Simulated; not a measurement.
# Al6S9: results and run times by method

Al6S9 has 15 atoms, and is taken here as neutral and with spin multiplicity 1. A run at the PBE0-D4/def2-SVP level (270 basis functions) needed 22 s, on 4 threads of an Arm Neoverse V2, building on an earlier run. Every run below took under a minute.

Neighbour distances: S–S 2.12 to 2.20 Å, Al–S 2.15 to 2.67 Å, Al–Al 2.77 to 2.96 Å. Single points, run with an electronic-structure code. Settings: def2-SVP (270 functions); no search from other starts; started from an earlier run. Each run used 4 threads of an Arm Neoverse V2.

| Method | Energy (hartree) | HOMO–LUMO gap (eV) | Dipole (D) | Wall time | Notes |
| --- | --- | --- | --- | --- | --- |
| PBE-D4 | −5035.04503 | 0.53 | 2.61 | 11 s | also forces |
| r²SCAN-D4 | −5036.95807 | 0.60 | – | 26 s |  |
| PBE0-D4 | −5035.45841 | 2.02 | – | 22 s |  |

No ratio to PBE-D4 is drawn for r²SCAN-D4 or PBE0-D4, since the runs differ in settings.

The PBE0-D4 run was launched with `dft run in.yaml --threads 4 --pin off --events-out ev --progress --plain --max-ram 6963MiB`.

Each time is the wall time of a single run on a host shared with other jobs, which makes it rough. The times of the program are those of a development build of December 2026. Results belong to these settings; their convergence is not shown here.
